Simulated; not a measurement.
# Timings for InAl31O48: PBE, HSE06 and more

The system is a supercell of composition InAl31O48 with a charge of −1 per cell. A run at the HSE06 level (80 atoms, 1×1×1 k mesh) took 32 s, on one NVIDIA H100 GPU and 4 threads of an AMD EPYC 7R13 (Zen 3), building on an earlier run. Every run below took under a minute.

Cell: 80 atoms, edges of 10.361 Å, angles of 55.3°, 8.76 Å³ per atom. Single points with forces, computed with an electronic-structure code. Settings: a 1×1×1 k mesh; spin-polarised; total moment held. Each one ran with one NVIDIA H100 GPU and 4 threads of an AMD EPYC 7R13 (Zen 3).
- PBE (plane waves to 420 eV with PAW (an earlier set); started from an earlier run): 2.2 s; gap 0.23 eV, largest force 0.014 eV/Å, net moment 1.00 μB
- r²SCAN (plane waves to 500 eV with PAW (an earlier set)): 3.0 s; gap 0.45 eV, largest force 0.294 eV/Å, net moment 1.00 μB
- HSE06 (plane waves to 420 eV with PAW (an earlier set); started from an earlier run; also populations, field gradients and analysis of states): 32 s; gap 0.96 eV, largest force 0.388 eV/Å, net moment 1.00 μB

No ratio to PBE is drawn for r²SCAN or HSE06, since the runs differ in settings. The gap is 0.73 eV wider with HSE06 than with PBE.

Each time is the wall time of a single run on a host shared with other jobs, which makes it rough. Other jobs may have used the GPU too. The times of the program are those of a development build of December 2026. With spin, its times can include a search for a lower state. Gaps lie between the cell's highest filled and lowest empty level on the k mesh. The 1×1×1 mesh is coarse, and a denser one would cost more. The results hold for the settings shown, and need not be converged.
